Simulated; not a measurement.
# Timings for C4H5ClF2O2: HF and r²SCAN

C4H5ClF2O2 (SMILES C=C(Cl)OCOC(F)F) has 14 atoms, and is taken here as neutral and with spin multiplicity 1. A run at the r²SCAN-D4/def2-SVP level (155 basis functions) needed 2.2 s, on 4 threads of an Arm Neoverse V1.

Neighbour distances include: C–Cl 1.73 Å, C–F 1.33 to 1.36 Å, C–O 1.36 to 1.41 Å, C–C 1.32 Å. Single points, computed with an electronic-structure code. Hardware for each run: 4 threads of an Arm Neoverse V1.
- r²SCAN-D4 (def2-SVP, 155 functions; no search from other starts): 2.2 s; energy −964.93135 hartree
- HF (STO-3G, 54 functions): 0.24 s; energy −950.83161 hartree

No ratio is drawn from the two times, since the runs differ in settings.

The r²SCAN-D4/def2-SVP run was launched with `dft run input.yaml --threads 4 --pin off --max-ram 7830MiB --events-out events.jsonl --progress --plain --runs-dir runs`.

Times are wall-clock times, each measured once on a shared host, where other jobs can slow it. The times of the program are those of a development build of December 2026. Unless noted, its times include a search for a lower state from other starts. Results belong to these settings; their convergence is not shown here.
